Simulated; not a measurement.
What PBE and r²SCAN cost for Rb3Ag

The system is a crystal of composition Rb3Ag. A relaxation of cell and atoms at the r²SCAN level (4 atoms, 8×8×8 k mesh) finished in 2.1 min, on 1 thread of an Arm Neoverse V2. Every run below took under five minutes.

Starting cell: 4 atoms, space group Fm-3m, edges of 7.012 Å, angles of 60°, 60.94 Å³ per atom. Relaxations of cell and atoms, computed with an electronic-structure code. Settings: an 8×8×8 k mesh; no spin polarisation.

Method  Basis        Relaxed volume (Å³/atom)  Gap (eV)  Wall time  Hardware
PBE     PAW, 420 eV  55.59                     none      24 s       1 thread, Intel Xeon 6975P-C (Granite Rapids)
r²SCAN  PAW, 500 eV  52.91                     none      2.1 min    1 thread, Arm Neoverse V2

No cost ratio is given, since the runs differ in hardware and settings.

The r²SCAN run was launched with:
    dft run input.yaml --threads 1 --pin off --max-ram 2560MiB --backend cpu --events-out ev --progress --plain --runs-dir out

Times are wall-clock times, each measured once on a shared host, where other jobs can slow it. The times of the program are those of a development build of December 2026. The results hold for the settings shown, and need not be converged.
